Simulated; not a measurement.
# What PBE and HSE06 cost for LiW18Se36

The system is a supercell of composition LiW18Se36. A run at the HSE06 level (55 atoms, 1×1×1 shifted k mesh) took 3.7 min, on one NVIDIA H100 GPU and 2 threads of an AMD EPYC 7R13 (Zen 3), building on an earlier run.

Cell: 55 atoms, edges of 9.750, 9.750 and 12.826 Å, angles of 90°, 90° and 120°, 19.20 Å³ per atom. Single points with forces, run with an electronic-structure code. Settings: a 1×1×1 shifted k mesh; spin-polarised; total moment held. Each run used one NVIDIA H100 GPU and 2 threads of an AMD EPYC 7R13 (Zen 3).

| Method | Basis | Gap (eV) | Largest force (eV/Å) | Net moment (μB) | Wall time | Notes |
| --- | --- | --- | --- | --- | --- | --- |
| PBE | PAW (an earlier set), 550 eV | 0.01 | 0.026 | 1.00 | 9.9 s |  |
| r²SCAN | PAW (an earlier set), 500 eV | 0.01 | 0.399 | 1.00 | 24 s |  |
| HSE06 | PAW (an earlier set), 420 eV | – | 0.581 | – | 3.7 min | started from an earlier run; also populations, field gradients and analysis of states |

No ratio to PBE is drawn for r²SCAN or HSE06, since the runs differ in settings. At one k point in this cell, the results of HSE06 may be off.

Each time is the wall time of a single run on a shared host, where other jobs can slow it. Other jobs may have used the GPU too. The program was a development build of December 2026, and later builds may differ in speed. With spin, its times can include a search for a lower state. Gaps lie between the cell's highest filled and lowest empty level on the k mesh. The 1×1×1 mesh is coarse, and a denser one would cost more. The results hold for the settings shown, and need not be converged.
